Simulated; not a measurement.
# How long does CCSD(T) take for C6H7NS?

C6H7NS (SMILES C=Cc1cccn1S) has 15 atoms, and is taken here as neutral and with spin multiplicity 1. A run at the CCSD(T)/def2-SVP level (151 basis functions) finished in 1.7 min, on 2 threads of an Intel Xeon at 2.5 GHz (Skylake/Cascade Lake). Every run below took under five minutes.

Neighbour distances include: N–S 1.72 Å, C–N 1.38 to 1.40 Å, C–C 1.34 to 1.45 Å, S–H 1.36 Å. Single points, run with an electronic-structure code. Each one ran with 2 threads of an Intel Xeon at 2.5 GHz (Skylake/Cascade Lake).

| Method | Basis | Energy (hartree) | Correlation energy (hartree) | Wall time | Notes |
| --- | --- | --- | --- | --- | --- |
| MP2 | def2-TZVPP (357 functions) | −684.65612 | −1.33806 | 46 s | 12 frozen orbitals |
| CCSD(T) | def2-SVP (151 functions) | −684.05703 | −1.19100 | 1.7 min | 12 frozen orbitals |

No cost ratio is given, since the runs differ in settings.

Another geometry was used too. Neighbour distances include: N–S 1.70 Å, C–N 1.37 to 1.38 Å, C–C 1.33 to 1.44 Å, S–H 1.35 Å. Single point, computed with an electronic-structure code. Settings: def2-SVP (151 functions); no search from other starts. r²SCAN-D4 took 5.4 s on 2 threads of an Intel Xeon at 2.5 GHz (Skylake/Cascade Lake). Result: energy −685.21492 hartree, HOMO–LUMO gap 3.67 eV.

The CCSD(T)/def2-SVP run was launched with `dft run input.yaml --threads 2 --pin off --max-ram 5220MiB --events-out events.jsonl --progress --plain --runs-dir runs`.

Each time is the wall time of a single run on a shared host, where other jobs can slow it. The times of the program are those of a development build of December 2026. Unless noted, its times include a search for a lower state from other starts. Results belong to these settings; their convergence is not shown here.
